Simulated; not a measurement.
# The cost of calculations on C6H5FS2

C6H5FS2 (SMILES C=Cc1cc(F)c(S)s1) has 14 atoms, and is taken here as neutral and with spin multiplicity 1. A run at the r²SCAN-D4/def2-SVP level (159 basis functions) finished in 2.5 s, on 4 threads of an Arm Neoverse V1. Every run below took under ten seconds.

Neighbour distances include: C–S 1.73 to 1.75 Å, C–F 1.35 Å, C–C 1.33 to 1.44 Å, S–H 1.33 Å. Single points, run with an electronic-structure code. Each one ran with 4 threads of an Arm Neoverse V1.

| Method | Basis | Energy (hartree) | Wall time | Notes |
| --- | --- | --- | --- | --- |
| r²SCAN-D4 | def2-SVP (159 functions) | −1127.11142 | 2.5 s | no search from other starts |
| HF | STO-3G (58 functions) | −1111.67172 | 0.28 s |  |

No cost ratio is given, since the runs differ in settings.

The r²SCAN-D4/def2-SVP run was launched with `dft run input.yaml --threads 4 --pin off --max-ram 7830MiB --events-out events.jsonl --progress --plain --runs-dir runs`.

Times are wall-clock times, each measured once on a shared host, where other jobs can slow it. The program was a development build of December 2026, and later builds may differ in speed. Unless noted, its times include a search for a lower state from other starts. The results hold for the settings shown, and need not be converged.
